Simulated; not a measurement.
# What LDA and CCSD(T) cost for BSi3H9O

BSi3H9O (SMILES BO[SiH]([SiH3])[SiH3]) has 14 atoms, and is taken here as neutral and with spin multiplicity 1. A run at the CCSD(T)/def2-TZVPP level (314 basis functions) needed 16 min, on 4 threads of an Arm Neoverse V1.

Neighbour distances include: Si–Si 2.34 to 2.35 Å, Si–O 1.67 Å, B–O 1.34 Å, Si–H 1.49 Å. Single points, computed with an electronic-structure code. Hardware for each run: 4 threads of an Arm Neoverse V1.

| Method | Basis | Energy (hartree) | Correlation energy (hartree) | HOMO–LUMO gap (eV) | Dipole (D) | Wall time | Notes |
| --- | --- | --- | --- | --- | --- | --- | --- |
| LDA | def2-TZVPP (314 functions) | −969.70403 | – | 4.78 | – | 2.0 s |  |
| revPBE-D4 | def2-TZVPP (314 functions) | −973.90016 | – | 5.01 | – | 3.0 s |  |
| B97M-V | def2-TZVPP (314 functions) | −973.85713 | – | 5.46 | – | 14 s |  |
| r²SCAN-D4 | def2-TZVPP (314 functions) | −973.95206 | – | 5.50 | 0.81 | 6.5 s | also forces |
| HSE06-D4 | def2-TZVPP (314 functions) | −973.57988 | – | 6.24 | – | 5.5 s |  |
| PBE0-D4 | def2-TZVPP (314 functions) | −973.60663 | – | 7.00 | – | 5.5 s |  |
| r²SCAN0-D4 | def2-TZVPP (314 functions) | −973.93160 | – | 7.29 | – | 8.0 s |  |
| B2PLYP | def2-TZVPP (314 functions) | −973.64262 | – | – | – | 8.5 s | 17 frozen orbitals |
| MP2 | def2-QZVPP (594 functions) | −972.52565 | −0.76560 | – | – | 37 s | 17 frozen orbitals |
| RPA@PBE | def2-TZVPP (314 functions) | −972.96881 | −1.31709 | – | – | 7.5 s | 17 frozen orbitals |
| CCSD(T) | def2-TZVPP (314 functions) | −972.54416 | −0.81632 | – | – | 16 min | 17 frozen orbitals |

At the same numerical settings on the same kind of machine, B2PLYP/def2-TZVPP took about 4.3 times as long as LDA/def2-TZVPP, RPA@PBE/def2-TZVPP about 3.8 times and CCSD(T)/def2-TZVPP about 500 times. No ratio to LDA/def2-TZVPP is drawn for r²SCAN-D4/def2-TZVPP or MP2/def2-QZVPP, since the runs differ in settings.

The CCSD(T)/def2-TZVPP run was launched with `dft run in.yaml --threads 4 --pin off --events-out ev --progress --plain --max-ram 10444MiB`.

Times are wall-clock times, each measured once on a shared host, where other jobs can slow it. The program was a development build of December 2026, and later builds may differ in speed. Unless noted, its times include a search for a lower state from other starts. The results hold for the settings shown, and need not be converged.
